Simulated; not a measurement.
# CH4Cl2InN: results and run times by method

CH4Cl2InN (SMILES C[NH][In]([Cl])[Cl]) has 9 atoms, and is taken here as neutral and with spin multiplicity 1. A run at the CCSD(T)/def2-TZVPP level (252 basis functions) took 3.3 min, on 4 threads of an Arm Neoverse V2. Every run below took under five minutes.

Neighbour distances include: In–Cl 2.31 Å, In–N 1.99 Å, C–N 1.45 Å, N–H 1.01 Å. Single points, computed with an electronic-structure code. Settings: core potential. Each one ran with 4 threads of an Arm Neoverse V2.

| Method | Basis | Energy (hartree) | Correlation energy (hartree) | HOMO–LUMO gap (eV) | Dipole (D) | Wall time | Notes |
| --- | --- | --- | --- | --- | --- | --- | --- |
| LDA | def2-TZVPP (252 functions) | −1201.85199 | – | 2.89 | – | 1.3 s |  |
| revPBE-D4 | def2-TZVPP (252 functions) | −1205.83988 | – | 3.06 | – | 2.0 s |  |
| B97M-V | def2-TZVPP (252 functions) | −1205.72658 | – | 3.47 | – | 9.5 s |  |
| r²SCAN-D4 | def2-TZVPP (252 functions) | −1205.92923 | – | 3.47 | 3.16 | 5.5 s | also forces |
| HSE06-D4 | def2-TZVPP (252 functions) | −1205.54103 | – | 4.42 | – | 3.7 s |  |
| PBE0-D4 | def2-TZVPP (252 functions) | −1205.56319 | – | 5.19 | – | 3.4 s |  |
| r²SCAN0-D4 | def2-TZVPP (252 functions) | −1205.87822 | – | 5.49 | – | 6.0 s |  |
| B2PLYP | def2-TZVPP (252 functions) | −1205.41822 | – | – | – | 6.0 s | 16 frozen orbitals |
| MP2 | def2-QZVPP (456 functions) | −1204.35995 | −1.29633 | – | – | 16 s | 16 frozen orbitals |
| RPA@PBE | def2-TZVPP (252 functions) | −1204.59571 | −1.63344 | – | – | 5.5 s | 16 frozen orbitals |
| CCSD(T) | def2-TZVPP (252 functions) | −1204.15567 | −1.12379 | – | – | 3.3 min | 16 frozen orbitals |

With matching settings and hardware, B2PLYP/def2-TZVPP took about 4.6 times as long as LDA/def2-TZVPP, RPA@PBE/def2-TZVPP about 4.2 times and CCSD(T)/def2-TZVPP about 150 times. No ratio to LDA/def2-TZVPP is drawn for r²SCAN-D4/def2-TZVPP or MP2/def2-QZVPP, since the runs differ in settings.

The CCSD(T)/def2-TZVPP run was launched with `dft run in.yaml --threads 4 --pin off --events-out ev --progress --plain --max-ram 10444MiB`.

Each time is the wall time of a single run on a host shared with other jobs, which makes it rough. The times of the program are those of a development build of December 2026. Unless noted, its times include a search for a lower state from other starts. The results hold for the settings shown, and need not be converged.
